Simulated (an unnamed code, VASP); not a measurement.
Be5Zn3Se8: results and run times by method

The system is a periodic cell of composition Be5Zn3Se8. A run at the HSE06 level (64 atoms, 1×1×1 shifted k mesh) finished in 26 s in the unnamed code, on one NVIDIA GB200 GPU and 8 threads of an Arm Neoverse V2.

Cell: 64 atoms, edges of 10.628 Å, angles of 90°, 18.76 Å³ per atom. Single point with forces, populations and analysis of states, computed with the unnamed code. Settings: plane waves to 420 eV with PAW; a 1×1×1 shifted k mesh; no spin polarisation; symmetry off. HSE06 took 26 s on one NVIDIA GB200 GPU and 8 threads of an Arm Neoverse V2. Result: gap 4.26 eV, largest force 0.151 eV/Å.

The cell is the same as above. Single point with forces and stress, computed with VASP 6.6.1. Settings: plane waves to 600 eV with PAW (Be, Se, Zn); a 1×1×1 shifted k mesh; no spin polarisation; symmetry off; PBEsol. Result: gap 3.18 eV, pressure 0.2 GPa, largest force 0.082 eV/Å.

The HSE06 run was launched with:
    dft run in.yaml --threads 8 --pin off --max-ram 118750MiB --runs-dir r --events-out ev --progress --plain --backend cuda --devices 0, --max-vram 170GiB

Times are wall-clock times, each measured once on a shared host, where other jobs can slow it. Other jobs may have used the GPU too. The unnamed code was a development build of December 2026, and later builds may differ in speed. Gaps are read on the k mesh, which can miss the band edges. The results hold for the settings shown, and need not be converged.
